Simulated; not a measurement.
How long does CCSD(T) take for CH4F3InO?

CH4F3InO (SMILES [OH2+][In-]([F])([F])[CH2]F) has 10 atoms, and is taken here as neutral and with spin multiplicity 1. A run at the CCSD(T)/def2-SVP level (116 basis functions) needed 25 s, on 2 threads of an Intel Xeon Platinum 8259CL (Cascade Lake). Every run below took under a minute.

Neighbour distances include: In–F 1.98 to 1.99 Å, In–O 2.31 Å, In–C 2.16 Å, C–F 1.36 Å. Single points, computed with an electronic-structure code. Settings: core potential. Hardware for each run: 2 threads of an Intel Xeon Platinum 8259CL (Cascade Lake).

Method   Basis                       Energy (hartree)  Correlation energy (hartree)  Wall time  Notes
MP2      def2-TZVPP (261 functions)  −604.30397        −1.47163                      9.3 s      9 frozen orbitals
CCSD(T)  def2-SVP (116 functions)    −603.34040        −1.03888                      25 s       9 frozen orbitals

No cost ratio is given, since the runs differ in settings.

Another geometry was used too. Neighbour distances include: In–F 2.00 Å, In–O 2.34 Å, In–C 2.26 Å, C–F 1.35 Å. Single point, run with an electronic-structure code. Settings: def2-SVP (116 functions); no search from other starts; core potential. r²SCAN-D4 took 2.5 s on 2 threads of an Intel Xeon Platinum 8259CL (Cascade Lake). Result: energy −605.00869 hartree, HOMO–LUMO gap 4.80 eV.

The CCSD(T)/def2-SVP run was launched with:
    dft run input.yaml --threads 2 --pin off --max-ram 5220MiB --events-out events.jsonl --progress --plain --runs-dir runs

Each time is the wall time of a single run on a host shared with other jobs, which makes it rough. The program was a development build of December 2026, and later builds may differ in speed. Unless noted, its times include a search for a lower state from other starts. Results belong to these settings; their convergence is not shown here.
